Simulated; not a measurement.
# Timings for C4H8Ge: r²SCAN, MP2 and more

C4H8Ge (SMILES C=C1[CH2][GeH2][CH2]1) has 13 atoms, and is taken here as neutral and with spin multiplicity 1. A run at the MP2/def2-TZVPP level (284 basis functions) needed 12 s, on 2 threads of an Intel Xeon at 2.7 GHz. Every run below took under a minute.

Neighbour distances: Ge–C 2.00 Å, C–C 1.34 to 1.53 Å, Ge–H 1.54 Å, C–H 1.09 to 1.10 Å. Single points, run with an electronic-structure code. Each one ran with 2 threads of an Intel Xeon at 2.7 GHz.

| Method | Basis | Energy (hartree) | Correlation energy (hartree) | Wall time | Notes |
| --- | --- | --- | --- | --- | --- |
| MP2 | def2-TZVPP (284 functions) | −2232.41878 | −0.92404 | 12 s | 13 frozen orbitals |
| CCSD(T) | def2-SVP (128 functions) | −2231.91498 | −0.85430 | 23 s | 13 frozen orbitals |

No cost ratio is given, since the runs differ in settings.

Another geometry was used too. Neighbour distances: Ge–C 1.99 Å, C–C 1.32 to 1.51 Å, Ge–H 1.51 Å, C–H 1.08 to 1.09 Å. Single point, computed with an electronic-structure code. Settings: def2-QZVPPD (611 functions). PBE0 took 21 s on 4 threads of an Arm Neoverse V2. Result: energy −2233.84231 hartree, HOMO–LUMO gap 7.00 eV.

Neighbour distances: Ge–C 1.99 Å, C–C 1.32 to 1.51 Å, Ge–H 1.51 Å, C–H 1.08 to 1.09 Å. Single point, run with an electronic-structure code. Settings: def2-SVP (128 functions); no search from other starts. r²SCAN-D4 took 1.9 s on 2 threads of an Intel Xeon at 2.7 GHz. Result: energy −2233.70529 hartree.

The MP2/def2-TZVPP run was launched with `dft run input.yaml --threads 2 --pin off --max-ram 4350MiB --events-out events.jsonl --progress --plain --runs-dir runs`.

Times are wall-clock times, each measured once on a host shared with other jobs, which makes it rough. The program was a development build of December 2026, and later builds may differ in speed. Unless noted, its times include a search for a lower state from other starts. Results belong to these settings; their convergence is not shown here.
